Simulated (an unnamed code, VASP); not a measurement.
# The cost of calculations on Sn15Se16

The system is a supercell of composition Sn15Se16 with a charge of −2 per cell. A run at the r²SCANh level (31 atoms, 1×1×1 k mesh) took 3.8 min in VASP, on one NVIDIA H100 GPU and 1 MPI rank on an AMD EPYC 7R13 (Zen 3).

Cell: 31 atoms, edges of 11.812, 8.416 and 9.117 Å, angles of 90°, 29.24 Å³ per atom. Single points with forces and stress, run with VASP 6.6.1. Settings: a 1×1×1 k mesh; no spin polarisation.

| Method | Basis | Largest force (eV/Å) | Wall time | Hardware | Notes |
| --- | --- | --- | --- | --- | --- |
| PBE | PAW (Se, Sn_d), 400 eV | 0.026 | 1.9 min | 1 MPI rank, Intel Xeon (Emerald Rapids) |  |
| r²SCANh | PAW (Se, Sn_d), 440 eV | 0.349 | 3.8 min | 1 × NVIDIA H100 + 1 MPI rank, AMD EPYC 7R13 (Zen 3) | PRECFOCK = Fast; also fields on a grid |

No cost ratio is given, since the runs differ in hardware and settings. The time of r²SCANh includes a first step with PBE, which took 36 s. A busy host probably lengthened the run of r²SCANh.

Cell: 31 atoms, edges of 11.812, 8.416 and 9.117 Å, angles of 90°, 29.24 Å³ per atom. Its atoms' positions may differ from those above. Single points with forces, run with the unnamed code. Settings: no spin polarisation. Each one ran with one NVIDIA H100 GPU and 2 threads of an AMD EPYC 7R13 (Zen 3).

| Method | Basis | k mesh | Gap (eV) | Largest force (eV/Å) |
| --- | --- | --- | --- | --- |
| PBE | PAW (an earlier set), 420 eV | 2×2×2 shifted | 1.17 | 0.381 |
| r²SCAN | PAW (an earlier set), 500 eV | 1×1×1 shifted | 1.88 | 0.252 |

Each step of the r²SCANh run was launched with `mpirun -np 1 vasp_gam > vasp.out`.

Times are wall-clock times, each measured once on a host shared with other jobs, which makes it rough. Other jobs may have used the GPU too. The unnamed code was a development build of December 2026. Gaps lie between the cell's highest filled and lowest empty level on the k mesh. The 1×1×1 mesh is coarse, and a denser one would cost more. The results hold for the settings shown, and need not be converged.
